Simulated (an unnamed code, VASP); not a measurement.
# Timings for Ca2H3Br: r²SCAN

The system is a crystal of composition Ca2H3Br. A relaxation of cell and atoms at the r²SCAN+rVV10 level (6 atoms, 6×6×4 k mesh) took 80 min in VASP, with 1 MPI rank on an Intel Xeon.

Starting cell: 6 atoms, space group Pmm2, edges of 3.415, 3.855 and 9.424 Å, angles of 90°, 20.68 Å³ per atom. Relaxation of cell and atoms, computed with VASP 6.6.1. Settings: plane waves to 550 eV with PAW (Br, Ca_sv, H); a 6×6×4 k mesh; no spin polarisation. r²SCAN+rVV10 took 80 min with 1 MPI rank on an Intel Xeon. Result: relaxed volume 21.04 Å³/atom, gap 2.15 eV.

The time of r²SCAN+rVV10 includes a first relaxation with PBE, which took 38 min.

Starting cell: 6 atoms, edges of 3.409, 3.916 and 9.434 Å, angles of 90.4°, 89.8° and 89.2°, 20.98 Å³ per atom. Relaxation of cell and atoms, run with the unnamed code. Settings: plane waves to 420 eV with PAW; a 6×4×2 k mesh; no spin polarisation; PBEsol. Result: relaxed volume 15.80 Å³/atom, gap 3.04 eV.

Each step of the r²SCAN+rVV10 run was launched with `mpirun -np 1 vasp_std > vasp.out`.

Each time is the wall time of a single run on a host shared with other jobs, which makes it rough. Gaps are read on the k mesh, which can miss the band edges. The results hold for the settings shown, and need not be converged.
